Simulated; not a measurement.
# The cost of calculations on YCuSi

The system is a crystal of composition YCuSi. A relaxation of cell and atoms at the r²SCAN level (6 atoms, 12×12×6 k mesh) took 3.4 min, on 1 thread of an Arm Neoverse V1.

Starting cell: 6 atoms, space group P6_3/mmc, edges of 4.098, 4.098 and 7.665 Å, angles of 90°, 90° and 120°, 18.58 Å³ per atom. Relaxations of cell and atoms, computed with an electronic-structure code. Settings: a 12×12×6 k mesh; no spin polarisation.

| Method | Basis | Relaxed volume (Å³/atom) | Gap (eV) | Wall time | Hardware |
| --- | --- | --- | --- | --- | --- |
| PBE | PAW, 420 eV | 18.72 | none | 65 s | 1 thread, Arm Neoverse V2 |
| r²SCAN | PAW, 500 eV | 18.61 | none | 3.4 min | 1 thread, Arm Neoverse V1 |

No cost ratio is given, since the runs differ in hardware and settings.

The r²SCAN run was launched with `dft run input.yaml --threads 1 --pin off --max-ram 2560MiB --backend cpu --events-out ev --progress --plain --runs-dir out`.

Times are wall-clock times, each measured once on a shared host, where other jobs can slow it. The program was a development build of December 2026, and later builds may differ in speed. The results hold for the settings shown, and need not be converged.
